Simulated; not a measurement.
# Timings for CaSiPH5: HF and r²SCAN

CaSiPH5 has 8 atoms, and is taken here as neutral and with spin multiplicity 1. A run at the r²SCAN-D4/def2-SVP level (85 basis functions) needed 7.2 s, on 1 thread of an AMD EPYC (Zen 3). Every run below took under ten seconds.

Neighbour distances include: Ca–P 2.61 Å, Ca–Si 3.52 Å, Si–P 2.20 Å, Ca–H 1.79 Å. Single points, run with an electronic-structure code. Hardware for each run: 1 thread of an AMD EPYC (Zen 3).

| Method | Basis | Energy (hartree) | Wall time | Notes |
| --- | --- | --- | --- | --- |
| r²SCAN-D4 | def2-SVP (85 functions) | −1311.03736 | 7.2 s | no search from other starts |
| HF | STO-3G (36 functions) | −1295.32213 | 0.91 s |  |

No cost ratio is given, since the runs differ in settings.

The r²SCAN-D4/def2-SVP run was launched with `dft run input.yaml --threads 1 --pin off --max-ram 2610MiB --events-out events.jsonl --progress --plain --runs-dir runs`.

Times are wall-clock times, each measured once on a host shared with other jobs, which makes it rough. The program was a development build of December 2026, and later builds may differ in speed. Unless noted, its times include a search for a lower state from other starts. Results belong to these settings; their convergence is not shown here.
